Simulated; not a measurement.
# Timings for Li2AlNH2: PBE, CCSD(T) and more

Li2AlNH2 has 6 atoms, and is taken here as neutral and with spin multiplicity 1. A run at the CCSD(T)/def2-TZVPP level (139 basis functions) finished in 15 s, on 2 threads of an Arm Neoverse V1. Every run below took under a minute.

Neighbour distances: Al–N 1.79 Å, Li–Al 2.57 Å, Li–Li 2.83 Å, N–H 1.01 Å. Single points, run with an electronic-structure code. Settings: def2-TZVPP (139 functions). Hardware for each run: 2 threads of an Arm Neoverse V1.

| Method | Energy (hartree) | Correlation energy (hartree) | HOMO–LUMO gap (eV) | Wall time | Notes |
| --- | --- | --- | --- | --- | --- |
| PBE-D4 | −313.20470 | – | – | 1.9 s |  |
| r²SCAN-D4 | −313.37604 | – | – | 3.9 s |  |
| B3LYP-D4 | −313.49309 | – | – | 1.9 s |  |
| PBE0-D4 | −313.23445 | – | 2.22 | 1.9 s |  |
| ωB97M-V | −313.38711 | – | – | 7.5 s |  |
| CCSD(T) | −312.87225 | −0.41997 | – | 15 s | 6 frozen orbitals |

With matching settings and hardware, r²SCAN-D4 took about 2.1 times as long as PBE-D4, ωB97M-V about 4.0 times and CCSD(T) about 7.6 times.

The CCSD(T) run was launched with `dft run in.yaml --threads 2 --pin off --events-out ev --progress --plain --max-ram 4352MiB`.

Times are wall-clock times, each measured once on a host shared with other jobs, which makes it rough. The times of the program are those of a development build of December 2026. Unless noted, its times include a search for a lower state from other starts. Results belong to these settings; their convergence is not shown here.
